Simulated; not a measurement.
# How long does CCSD(T) take for BeAlH2?

BeAlH2 has 4 atoms, and is taken here as neutral and with spin multiplicity 4, which need not be its ground state. A run at the CCSD(T)/def2-QZVPP level (166 basis functions) took 11 s, on 4 threads of an Arm Neoverse V1.

Neighbour distances: Be–Al 2.32 Å, Al–H 1.60 Å, Be–H 1.34 Å. Single points, computed with an electronic-structure code. Settings: def2-QZVPP (166 functions); unrestricted.

| Method | Energy (hartree) | Correlation energy (hartree) | Wall time | Hardware | Notes |
| --- | --- | --- | --- | --- | --- |
| BLYP | −258.20586 | – | 5.5 s | 1 thread, Arm Neoverse V1 |  |
| PBE | −258.04237 | – | 3.5 s | 1 thread, Arm Neoverse V1 |  |
| B97M-V | −258.17621 | – | 11 s | 1 thread, Arm Neoverse V1 |  |
| r²SCAN | −258.17994 | – | 7.5 s | 1 thread, Arm Neoverse V1 |  |
| HF | −257.59189 | – | 3.3 s | 1 thread, Arm Neoverse V1 |  |
| B3LYP | −258.24120 | – | 5.0 s | 1 thread, Arm Neoverse V1 |  |
| PBE0 | −258.06945 | – | 5.5 s | 1 thread, Arm Neoverse V1 |  |
| ωB97M-V | −258.15814 | – | 15 s | 1 thread, Arm Neoverse V1 |  |
| B2PLYP | −258.06515 | – | 8.5 s | 1 thread, Arm Neoverse V1 | 6 frozen orbitals |
| CCSD(T) | −257.71254 | −0.12064 | 11 s | 4 threads, Arm Neoverse V1 | 6 frozen orbitals |

No ratio to PBE is drawn for the higher levels, because of different hardware or searches for a lower state.

The CCSD(T) run was launched with `dft run in.yaml --threads 4 --pin off --events-out ev --progress --plain --max-ram 9574MiB`.

Each time is the wall time of a single run on a host shared with other jobs, which makes it rough. The program was a development build of December 2026, and later builds may differ in speed. Unless noted, its times include a search for a lower state from other starts. Results belong to these settings; their convergence is not shown here.
